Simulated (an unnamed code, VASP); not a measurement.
How long does r²SCAN take for Bi4Se5?

The system is a slab of composition Bi4Se5. A relaxation of the atoms at the r²SCAN level (9 atoms, 9×9×1 k mesh) needed 6.1 min in the unnamed code, on 2 threads of an Intel Xeon Platinum 8488C (Sapphire Rapids).

Cell: 9 atoms, edges of 4.144, 4.144 and 30.141 Å, angles of 90°, 90° and 120°. Single point with forces and stress, computed with VASP 6.6.1. Settings: plane waves to 520 eV with PAW (Bi_d, Se); a 9×9×1 k mesh; no spin polarisation; PBE-D3(BJ). Result: no gap, largest force 0.020 eV/Å.

Another structure of this composition, at the start: 9 atoms, edges of 4.164, 4.164 and 31.234 Å, angles of 90°, 90° and 120°. Relaxation of the atoms, run with the unnamed code. Further output: fields on a grid. Settings: plane waves to 500 eV with PAW; a 9×9×1 k mesh; no spin polarisation. r²SCAN took 6.1 min on 2 threads of an Intel Xeon Platinum 8488C (Sapphire Rapids). Result: no gap.

The r²SCAN run was launched with:
    dft run input.yaml --threads 2 --pin off --max-ram 5120MiB --backend cpu --events-out ev --progress --plain --runs-dir out

Times are wall-clock times, each measured once on a shared host, where other jobs can slow it. The times of the unnamed code are those of a development build of December 2026. Results belong to these settings; their convergence is not shown here.
